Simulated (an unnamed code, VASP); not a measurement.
# BaH2: results and run times by method

The system is a crystal of composition BaH2. A run at the G₀W₀@HSE06 level (6 atoms, 6×6×2 k mesh) needed 51 s in the unnamed code, on one NVIDIA H100 GPU and 2 threads of an AMD EPYC 7R13 (Zen 3).

Cell: 6 atoms, space group P6_3/mmc, edges of 4.462, 4.462 and 6.055 Å, angles of 90°, 90° and 120°, 17.40 Å³ per atom. Single points, computed with the unnamed code. Settings: no spin polarisation.

| Method | Basis | k mesh | Gap (eV) | Pressure (GPa) | Wall time | Hardware | Notes |
| --- | --- | --- | --- | --- | --- | --- | --- |
| PBE | PAW, 420 eV | 6×6×4 | 1.78 | −0.5 | 0.81 s | 4 threads, Intel Xeon 6975P-C (Granite Rapids) | also forces and stress |
| r²SCAN | PAW, 500 eV | 6×6×4 | 2.26 | −0.6 | 3.1 s | 2 threads, AMD EPYC 7R13 (Zen 3) | also forces, stress, bands on a path and fields on a grid |
| HSE06 | PAW, 420 eV | 6×6×4 | 2.64 | −0.8 | 2.1 min | 1 × NVIDIA H100 + 2 threads, AMD EPYC 7R13 (Zen 3) | also forces, stress, bands on a path and fields on a grid |
| PBE0 | PAW, 420 eV | 6×6×4 | 3.32 | −0.8 | 48 s | 1 × NVIDIA H100 + 2 threads, AMD EPYC 7R13 (Zen 3) | also forces, stress and bands on a path |
| G₀W₀@HSE06 | PAW, 420 eV | 6×6×2 | 3.61 | – | 51 s | 1 × NVIDIA H100 + 2 threads, AMD EPYC 7R13 (Zen 3) | 237 empty bands; screening to 100 eV; contour deformation |
| G₀W₀@PBEsol | PAW, 420 eV | 6×6×2 | 3.13 | – | 27 s | 1 × NVIDIA H100 + 2 threads, AMD EPYC 7R13 (Zen 3) | 525 empty bands; screening to 170 eV; contour deformation |

No ratio to PBE is drawn for the higher levels, since the runs differ in hardware and settings. The gap is 0.86 eV wider with HSE06 than with PBE. The 3.61 eV of G₀W₀@HSE06 is a quasiparticle gap; its starting point has 2.64 eV.

The cell is the same as above. Single points, computed with VASP 6.6.1. Settings: no spin polarisation.

| Method | Basis | k mesh | Gap (eV) | Pressure (GPa) | Hardware | Notes |
| --- | --- | --- | --- | --- | --- | --- |
| PBEsol | PAW (Ba_sv, H), 520 eV | 8×8×6 | 1.53 | −1.8 | 2 MPI ranks, AMD EPYC 9R45 (Zen 5) | also forces, stress and bands on a path |
| r²SCAN | PAW (Ba_sv, H), 520 eV | 8×8×6 | 2.23 | −0.1 | 2 MPI ranks, AMD EPYC 9R45 (Zen 5) | also forces, stress and bands on a path |
| PBE0 | PAW (Ba_sv, H), 520 eV | 4×4×4 | – | −0.3 | 4 MPI ranks, Intel Xeon 6975P-C (Granite Rapids) | PRECFOCK = Fast; also forces, stress and bands on a path |
| evGW₀@PBEsol | PAW (Ba_sv_GW, H_GW), 500 eV | 4×4×2 | 3.81 | – | 4 MPI ranks, Intel Xeon Platinum 8559C (Emerald Rapids) | 323 bands; screening to 120 eV; 4 iterations; PRECFOCK = Fast |

The gap is 0.70 eV wider with r²SCAN than with PBEsol. The 3.81 eV of evGW₀@PBEsol is a quasiparticle gap; its starting point has 1.92 eV.

The starting cell is the same as above. Relaxations of cell and atoms, run with the unnamed code. Settings: a 7×7×5 k mesh; no spin polarisation. Hardware for each run: 2 threads of an Arm Neoverse V2.

| Method | Basis | Relaxed volume (Å³/atom) | Gap (eV) | Wall time |
| --- | --- | --- | --- | --- |
| PBE | PAW, 420 eV | 17.12 | 2.00 | 9.3 s |
| r²SCAN | PAW, 500 eV | 17.06 | 2.49 | 20 s |

No ratio is drawn from the two times, since the runs differ in settings.

The r²SCAN (unnamed code, relaxation) run was launched with `dft run input.yaml --threads 2 --pin off --max-ram 5632MiB --backend cpu --events-out ev --progress --plain --runs-dir out`.

Each time is the wall time of a single run on a host shared with other jobs, which makes it rough. Other jobs may have used the GPU too. The unnamed code was a development build of December 2026, and later builds may differ in speed. Gaps are read on the k mesh, which can miss the band edges. Results belong to these settings; their convergence is not shown here.
